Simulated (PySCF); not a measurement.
# The cost of calculations on C9H9

C9H9 (SMILES C=C(C)c1[c-]cccc1) has 18 atoms, and is taken here with a charge of −1 and with spin multiplicity 1. A TDDFT calculation at the CAM-B3LYP/def2-SVPD level (252 basis functions) needed 64 s in PySCF, on 1 thread of an AMD EPYC 7R43 (Zen 3).

Neighbour distances: C–C 1.35 to 1.50 Å, C–H 1.09 to 1.10 Å. TDDFT calculation with polarisability, run with PySCF 2.14.0 (with in-house routines). Settings: def2-SVPD (252 functions); density fitting. CAM-B3LYP (6 singlets) took 64 s on 1 thread of an AMD EPYC 7R43 (Zen 3). Result: lowest singlet excitation 2.63 eV, HOMO–LUMO gap 5.95 eV.

The geometry is the same as above. Single point, run with PySCF 2.14.0 (with in-house routines). Settings: ma-def2-SVP (207 functions); density fitting; continuum solvent, water. ωB97X-D3(BJ) took 24 s on 1 thread of an AMD EPYC 7R43 (Zen 3). Result: energy −348.34472 hartree, HOMO–LUMO gap 8.49 eV.

Times are wall-clock times, each measured once on a host shared with other jobs, which makes it rough. Results belong to these settings; their convergence is not shown here.
